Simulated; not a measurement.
# CGeO: results and run times by method

CGeO (SMILES [C]#[Ge][O-]) has 3 atoms, and is taken here with a charge of −1 and with spin multiplicity 2. A run at the CCSD(T)/def2-SVPD level (81 basis functions) needed 29 s, on 1 thread of an Arm Neoverse V1. Every run below took under a minute.

Neighbour distances: Ge–O 1.67 Å, Ge–C 1.81 Å. Single points, computed with an electronic-structure code. Settings: unrestricted. Hardware for each run: 1 thread of an Arm Neoverse V1.
- MP2 (def2-TZVPPD, 131 functions; 11 frozen orbitals): 55 s; energy −2188.60269 hartree, correlation energy −0.62264 hartree
- CCSD(T) (def2-SVPD, 81 functions; 11 frozen orbitals): 29 s; energy −2188.16289 hartree, correlation energy −0.58436 hartree

No ratio is drawn from the two times, since the runs differ in settings. ⟨S²⟩ of the unrestricted determinant reaches 1.12, against 0.75 for a pure spin state. The T1 diagnostic reaches 0.050, so coupled cluster is less dependable here than usual.

Another geometry was used too. Neighbour distances: Ge–O 1.65 Å, Ge–C 1.82 Å. Single point, run with an electronic-structure code. Settings: def2-SVPD (81 functions); unrestricted; no search from other starts. r²SCAN-D4 took 4.5 s on 1 thread of an Arm Neoverse V1. Result: energy −2189.79933 hartree.

The CCSD(T)/def2-SVPD run was launched with `dft run input.yaml --threads 1 --pin off --max-ram 2610MiB --events-out events.jsonl --progress --plain --runs-dir runs`.

Each time is the wall time of a single run on a host shared with other jobs, which makes it rough. The program was a development build of December 2026, and later builds may differ in speed. Unless noted, its times include a search for a lower state from other starts. Results belong to these settings; their convergence is not shown here.
